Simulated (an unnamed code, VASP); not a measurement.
# How long does r²SCAN take for WMn3O6?

The system is a crystal of composition WMn3O6. A relaxation of cell and atoms at the r²SCAN level (20 atoms, 4×4×4 k mesh) took 3.1 min in the unnamed code, on 8 threads of an Arm Neoverse V1, building on an earlier run.

Starting cell: 20 atoms, space group R3, edges of 9.815 Å, angles of 31.4°, 11.38 Å³ per atom. Relaxation of cell and atoms, computed with the unnamed code. Further output: populations. Settings: plane waves to 500 eV with PAW; a 4×4×4 k mesh; spin-polarised; started from an earlier run. r²SCAN took 3.1 min on 8 threads of an Arm Neoverse V1. Result: relaxed volume 11.29 Å³/atom, gap 1.67 eV.

Another cell: 20 atoms, space group R3, edges of 9.988 Å, angles of 30.7°, 11.49 Å³ per atom. Single point with forces, stress, populations and fields on a grid, computed with VASP 6.6.1. Settings: plane waves to 600 eV with PAW (Mn_pv, O, W_sv); a 4×4×4 k mesh; spin-polarised; PBE. Result: gap 1.02 eV, pressure 0.8 GPa, largest force 0.197 eV/Å.

The r²SCAN run was launched with `dft run input.yaml --threads 8 --pin off --max-ram 22528MiB --backend cpu --events-out ev --progress --plain --runs-dir out`.

Each time is the wall time of a single run on a host shared with other jobs, which makes it rough. The unnamed code was a development build of December 2026, and later builds may differ in speed. With spin, its times can include a search for a lower state. Gaps are read on the k mesh, which can miss the band edges. Results belong to these settings; their convergence is not shown here.
